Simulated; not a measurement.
# Timings for C2H5F3Si: BLYP and ωB97

C2H5F3Si (SMILES C[SiH2]C(F)(F)F) has 11 atoms, and is taken here as neutral and with spin multiplicity 3, which need not be its ground state. A run at the ωB97/6-31G* level (98 basis functions) needed 11 s, on 4 threads of an Arm Neoverse V1. Every run below took under a minute.

Neighbour distances: Si–C 1.86 to 1.93 Å, C–F 1.34 to 1.35 Å, Si–H 1.48 Å, C–H 1.09 Å. Single points, run with an electronic-structure code. Each one ran with 4 threads of an Arm Neoverse V1.
- BLYP (6-31++G**, 142 functions; restricted open-shell; also forces): 39 s; energy −667.91491 hartree, dipole 1.75 D
- ωB97 (6-31G*, 98 functions; unrestricted; density fitting): 11 s; energy −667.84448 hartree

No ratio is drawn from the two times, since the runs differ in settings.

The ωB97/6-31G* run was launched with `dft run in.yaml --threads 4 --pin off --events-out ev --progress --plain --max-ram 10444MiB`.

Times are wall-clock times, each measured once on a host shared with other jobs, which makes it rough. The times of the program are those of a development build of December 2026. Unless noted, its times include a search for a lower state from other starts. The results hold for the settings shown, and need not be converged.
